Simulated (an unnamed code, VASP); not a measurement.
# Timings for ZnO: PBE, HSE06 and more

The system is a crystal of composition ZnO. A relaxation of cell and atoms at the HSE06 level (4 atoms, 12×12×6 k mesh) took 5.6 min in the unnamed code, on 8 threads of an Intel Xeon at 2.7 GHz.

Starting cell: 4 atoms, space group P6_3mc, edges of 3.237, 3.237 and 5.222 Å, angles of 90°, 90° and 120°, 11.85 Å³ per atom. Relaxations of cell and atoms, run with the unnamed code. Settings: a 12×12×6 k mesh; no spin polarisation. Each one ran with 8 threads of an Intel Xeon at 2.7 GHz.
- PBE (plane waves to 420 eV with PAW; also fields on a grid): 13 s; relaxed volume 12.32 Å³/atom, gap 0.74 eV
- r²SCAN (plane waves to 500 eV with PAW): 11 s; relaxed volume 11.81 Å³/atom, gap 1.24 eV
- HSE06 (plane waves to 420 eV with PAW; also fields on a grid): 5.6 min; relaxed volume 11.94 Å³/atom, gap 2.51 eV

No ratio to PBE is drawn for r²SCAN or HSE06, because of different settings or possibly different numbers of steps. The cell relaxes to 11.94 Å³ per atom with HSE06, against 12.32 with PBE.

Another cell: 4 atoms, space group P6_3/mmc, edges of 3.288, 3.288 and 7.130 Å, angles of 90°, 90° and 120°, 16.69 Å³ per atom. Single points with forces and stress, computed with VASP 6.6.1. Settings: plane waves to 520 eV with PAW (O, Zn); no spin polarisation.
- PBE-D3(BJ) (6×6×4 mesh; also fields on a grid): gap 0.82 eV, pressure −1.5 GPa
- r²SCAN (9×9×4 mesh): gap 1.14 eV, pressure −3.4 GPa
- PBE0 (6×6×4 mesh): gap 3.12 eV, pressure −2.4 GPa

The gap is 2.30 eV wider with PBE0 than with PBE-D3(BJ).

The HSE06 run was launched with `dft run input.yaml --threads 8 --pin off --max-ram 20480MiB --backend cpu --events-out ev --progress --plain --runs-dir out`.

Each time is the wall time of a single run on a shared host, where other jobs can slow it. The unnamed code was a development build of December 2026, and later builds may differ in speed. Gaps are read on the k mesh, which can miss the band edges. Results belong to these settings; their convergence is not shown here.
